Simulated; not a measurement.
# The cost of calculations on MgGeN2

The system is a crystal of composition MgGeN2. A run at the HSE06 level (4 atoms, 6×6×6 k mesh) needed 4.5 min, on 4 threads of an Arm Neoverse V2. Every run below took under five minutes.

Cell: 4 atoms, space group R3m, edges of 5.696 Å, angles of 32.6°, 11.92 Å³ per atom. Single points with bands on a path and Wannier functions, computed with an electronic-structure code. Settings: no spin polarisation. Hardware for each run: 4 threads of an Arm Neoverse V2.

| Method | Basis | k mesh | Gap (eV) | Wall time |
| --- | --- | --- | --- | --- |
| PBE | PAW, 420 eV | 8×8×8 | 0.29 | 4.2 s |
| r²SCAN | PAW, 500 eV | 8×8×8 | 0.65 | 7.5 s |
| HSE06 | PAW, 420 eV | 6×6×6 | 1.47 | 4.5 min |

No ratio to PBE is drawn for r²SCAN or HSE06, since the runs differ in settings.

The HSE06 run was launched with `dft run input.yaml --threads 4 --pin off --max-ram 3686MiB --backend cpu --events-out ev --progress --plain --runs-dir out`.

Each time is the wall time of a single run on a shared host, where other jobs can slow it. The times of the program are those of a development build of December 2026. Gaps are read on the k mesh, which can miss the band edges. The results hold for the settings shown, and need not be converged.
